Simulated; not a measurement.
# What PBE and CCSD(T) cost for CHOSi

CHOSi (SMILES OC#[Si+]) has 4 atoms, and is taken here with a charge of +1 and with spin multiplicity 1. A run at the CCSD(T)/def2-TZVPP level (118 basis functions) needed 5.0 s, on 2 threads of an Arm Neoverse V2. Every run below took under ten seconds.

Neighbour distances: Si–C 1.79 Å, C–O 1.23 Å, O–H 0.99 Å. Single points, computed with an electronic-structure code. Settings: def2-TZVPP (118 functions). Each one ran with 2 threads of an Arm Neoverse V2.

| Method | Energy (hartree) | Correlation energy (hartree) | HOMO–LUMO gap (eV) | Wall time | Notes |
| --- | --- | --- | --- | --- | --- |
| PBE-D4 | −402.76962 | – | – | 1.0 s |  |
| r²SCAN-D4 | −402.94265 | – | – | 2.1 s |  |
| B3LYP-D4 | −403.06145 | – | – | 1.1 s |  |
| PBE0-D4 | −402.78561 | – | 2.25 | 1.1 s |  |
| ωB97M-V | −402.99332 | – | – | 8.0 s |  |
| CCSD(T) | −402.37955 | −0.49186 | – | 5.0 s | 7 frozen orbitals |

At the same numerical settings on the same kind of machine, r²SCAN-D4 took about 2.1 times as long as PBE-D4, ωB97M-V about 8.0 times and CCSD(T) about 5.0 times.

The CCSD(T) run was launched with `dft run in.yaml --threads 2 --pin off --events-out ev --progress --plain --max-ram 4352MiB`.

Each time is the wall time of a single run on a host shared with other jobs, which makes it rough. The program was a development build of December 2026, and later builds may differ in speed. Unless noted, its times include a search for a lower state from other starts. The results hold for the settings shown, and need not be converged.
